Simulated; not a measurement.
# Timings for CrCu2GaO4: PBE and r²SCAN

The system is a crystal of composition CrCu2GaO4. A run at the r²SCAN level (16 atoms, 6×6×6 k mesh) finished in 1.9 min, on 8 threads of an Intel Xeon Platinum 8375C (Ice Lake). Every run below took under five minutes.

Cell: 16 atoms, space group P2/m, edges of 6.054, 6.058 and 6.751 Å, angles of 63.4°, 63.4° and 60°, 11.47 Å³ per atom. Single points with forces, stress, bands on a path and populations, run with an electronic-structure code. Settings: a 6×6×6 k mesh; spin-polarised. Each run used 8 threads of an Intel Xeon Platinum 8375C (Ice Lake).

| Method | Basis | Gap (eV) | Pressure (GPa) | Largest force (eV/Å) | Net moment (μB) | Wall time | Notes |
| --- | --- | --- | --- | --- | --- | --- | --- |
| PBE+U | PAW, 420 eV | 1.70 | 0.0 | 0.001 | 6.00 | 2.0 min | U = 3.7 eV on Cr, 4 eV on Cu |
| r²SCAN | PAW, 500 eV | 1.50 | −8.0 | 0.137 | 6.00 | 1.9 min |  |

No cost ratio is given, since the runs differ in settings.

The r²SCAN run was launched with `dft run input.yaml --threads 8 --pin off --max-ram 22528MiB --backend cpu --events-out ev --progress --plain --runs-dir out`.

Each time is the wall time of a single run on a shared host, where other jobs can slow it. The program was a development build of December 2026, and later builds may differ in speed. With spin, its times can include a search for a lower state. Gaps are read on the k mesh, which can miss the band edges. Some runs may not have reached the lowest state. The results hold for the settings shown, and need not be converged.
